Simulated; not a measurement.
# The cost of calculations on TiSiH2

TiSiH2 has 4 atoms, and is taken here as neutral and with spin multiplicity 3, which need not be its ground state. A run at the CCSD(T)/STO-3G level (29 basis functions) took 17 s, on 1 thread of an Arm Neoverse V1. Every run below took under five minutes.

Neighbour distances: Ti–Si 2.49 Å, Ti–H 1.74 Å. Single points, run with an electronic-structure code. Each run used 1 thread of an Arm Neoverse V1.

| Method | Basis | Energy (hartree) | Correlation energy (hartree) | Wall time | Notes |
| --- | --- | --- | --- | --- | --- |
| BLYP | def2-SVP (59 functions) | −1139.80086 | – | 44 s | unrestricted |
| PBE | def2-SVP (59 functions) | −1139.39930 | – | 45 s | unrestricted |
| r²SCAN | def2-SVP (59 functions) | −1139.71404 | – | 2.7 min | unrestricted |
| HF | def2-SVP (59 functions) | −1138.17831 | – | 18 s | unrestricted |
| B3LYP | def2-SVP (59 functions) | −1139.80577 | – | 55 s | unrestricted |
| PBE0 | def2-SVP (59 functions) | −1139.43927 | – | 62 s | unrestricted |
| ωB97M-V | def2-SVP (59 functions) | −1139.66660 | – | 2.1 min | unrestricted |
| B2PLYP | def2-SVP (59 functions) | −1139.37280 | – | 76 s | 14 frozen orbitals; unrestricted |
| MP2 | STO-3G (29 functions) | −1126.45374 | −0.09207 | 4.2 s | 10 frozen orbitals; unrestricted; also forces |
| RPA@PBE | def2-SVP (59 functions) | −1138.47296 | −0.42212 | 37 s | 14 frozen orbitals; unrestricted |
| MRCISD+Q(10,10) | def2-SVP (59 functions) | −1138.36342 | – | 2.3 min | frozen core; restricted open-shell |
| CCSD(T) | STO-3G (29 functions) | −1126.49858 | −0.13715 | 17 s | 10 frozen orbitals; unrestricted |

No ratio to PBE/def2-SVP is drawn for the higher levels, because of different settings or searches for a lower state. ⟨S²⟩ of the unrestricted determinant reaches 2.99, against 2.00 for a pure spin state. The T1 diagnostic reaches 0.082, so coupled cluster is less dependable here than usual.

The CCSD(T)/STO-3G run was launched with `dft run in.yaml --threads 1 --pin off --events-out ev --progress --plain --max-ram 2393MiB`.

Each time is the wall time of a single run on a shared host, where other jobs can slow it. The times of the program are those of a development build of December 2026. Unless noted, its times include a search for a lower state from other starts. Results belong to these settings; their convergence is not shown here.
